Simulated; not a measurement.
# The cost of calculations on CHFOSn

CHFOSn has 5 atoms, and is taken here as neutral and with spin multiplicity 1. A run at the CCSD(T)/def2-TZVPP level (157 basis functions) took 81 s, on 1 thread of an Intel Xeon Platinum 8375C (Ice Lake).

Neighbour distances include: Sn–F 1.97 Å, Sn–O 2.51 Å, Sn–C 2.25 Å, C–O 1.23 Å. Single points, computed with an electronic-structure code. Settings: core potential. Hardware for each run: 1 thread of an Intel Xeon Platinum 8375C (Ice Lake).
- PBE0 (def2-TZVPD, 182 functions; also forces): 6.3 s; energy −427.95775 hartree, HOMO–LUMO gap 4.40 eV, dipole 3.32 D
- CCSD(T) (def2-TZVPP, 157 functions; 7 frozen orbitals): 81 s; energy −427.16796 hartree, correlation energy −0.97345 hartree

No ratio is drawn from the two times, since the runs differ in settings.

Another geometry was used too. Neighbour distances include: Sn–F 2.06 Å, Sn–O 2.42 Å, Sn–C 2.29 Å, C–O 1.24 Å. Single point, run with an electronic-structure code. Settings: def2-SVP (73 functions); no search from other starts; core potential. r²SCAN-D4 took 1.3 s on 1 thread of an Intel Xeon Platinum 8375C (Ice Lake). Result: energy −427.87401 hartree, HOMO–LUMO gap 3.05 eV.

The CCSD(T)/def2-TZVPP run was launched with `dft run input.yaml --threads 1 --pin off --max-ram 2610MiB --events-out events.jsonl --progress --plain --runs-dir runs`.

Times are wall-clock times, each measured once on a shared host, where other jobs can slow it. The times of the program are those of a development build of December 2026. Unless noted, its times include a search for a lower state from other starts. The results hold for the settings shown, and need not be converged.
